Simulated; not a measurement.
# The cost of calculations on AlSbNH5O

AlSbNH5O has 9 atoms, and is taken here as neutral and with spin multiplicity 1. A run at the r²SCAN-D4/def2-SVP level (97 basis functions) needed 1.9 s, on 2 threads of an Intel Xeon Platinum 8259CL (Cascade Lake).

Neighbour distances include: Al–Sb 2.84 Å, Sb–O 1.83 Å, Sb–N 1.96 Å, Al–O 1.76 Å. Single points, run with an electronic-structure code. Hardware for each run: 2 threads of an Intel Xeon Platinum 8259CL (Cascade Lake).

| Method | Basis | Energy (hartree) | HOMO–LUMO gap (eV) | Wall time | Notes |
| --- | --- | --- | --- | --- | --- |
| r²SCAN-D4 | def2-SVP (97 functions) | −615.47653 | 2.91 | 1.9 s | no search from other starts; core potential |
| HF | STO-3G (51 functions) | −6620.81070 | – | 0.77 s |  |

No ratio is drawn from the two times, since the runs differ in settings.

The r²SCAN-D4/def2-SVP run was launched with `dft run input.yaml --threads 2 --pin off --max-ram 4350MiB --events-out events.jsonl --progress --plain --runs-dir runs`.

Each time is the wall time of a single run on a shared host, where other jobs can slow it. The times of the program are those of a development build of December 2026. Unless noted, its times include a search for a lower state from other starts. The results hold for the settings shown, and need not be converged.
